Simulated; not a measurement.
# The cost of calculations on Al2Sn2H6

Al2Sn2H6 has 10 atoms, and is taken here as neutral and with spin multiplicity 1. A run at the r²SCAN-D4/def2-SVP level (118 basis functions) took 3.6 s, on 2 threads of an Arm Neoverse V1.

Neighbour distances include: Sn–Sn 2.91 Å, Al–Sn 2.63 to 2.96 Å, Al–Al 2.78 Å, Sn–H 2.12 Å. Single points, run with an electronic-structure code. Hardware for each run: 2 threads of an Arm Neoverse V1.

| Method | Basis | Energy (hartree) | Wall time | Notes |
| --- | --- | --- | --- | --- |
| r²SCAN-D4 | def2-SVP (118 functions) | −916.99161 | 3.6 s | no search from other starts; core potential |
| HF | STO-3G (78 functions) | −12407.94363 | 1.4 s |  |

No cost ratio is given, since the runs differ in settings.

The r²SCAN-D4/def2-SVP run was launched with `dft run input.yaml --threads 2 --pin off --max-ram 4350MiB --events-out events.jsonl --progress --plain --runs-dir runs`.

Each time is the wall time of a single run on a shared host, where other jobs can slow it. The program was a development build of December 2026, and later builds may differ in speed. Unless noted, its times include a search for a lower state from other starts. The results hold for the settings shown, and need not be converged.
